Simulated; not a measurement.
# CH4BrSiZn at 2 levels of theory: results, times and hardware

CH4BrSiZn has 8 atoms, and is taken here with a charge of +1 and with spin multiplicity 1. A run at the r²SCAN-D4/def2-SVP level (115 basis functions) took 2.7 s, on 2 threads of an Arm Neoverse V2.

Neighbour distances include: Zn–Br 2.73 Å, Zn–Si 2.53 Å, C–Br 1.99 Å, Si–C 1.94 Å. Single points, computed with an electronic-structure code. Each run used 2 threads of an Arm Neoverse V2.

| Method | Basis | Energy (hartree) | HOMO–LUMO gap (eV) | Wall time | Notes |
| --- | --- | --- | --- | --- | --- |
| r²SCAN-D4 | def2-SVP (115 functions) | −4682.46516 | 2.06 | 2.7 s | no search from other starts |
| HF | STO-3G (54 functions) | −4627.01564 | – | 4.5 s |  |

No ratio is drawn from the two times, since the runs differ in settings.

The r²SCAN-D4/def2-SVP run was launched with `dft run input.yaml --threads 2 --pin off --max-ram 4350MiB --events-out events.jsonl --progress --plain --runs-dir runs`.

Each time is the wall time of a single run on a shared host, where other jobs can slow it. The program was a development build of December 2026, and later builds may differ in speed. Unless noted, its times include a search for a lower state from other starts. Results belong to these settings; their convergence is not shown here.
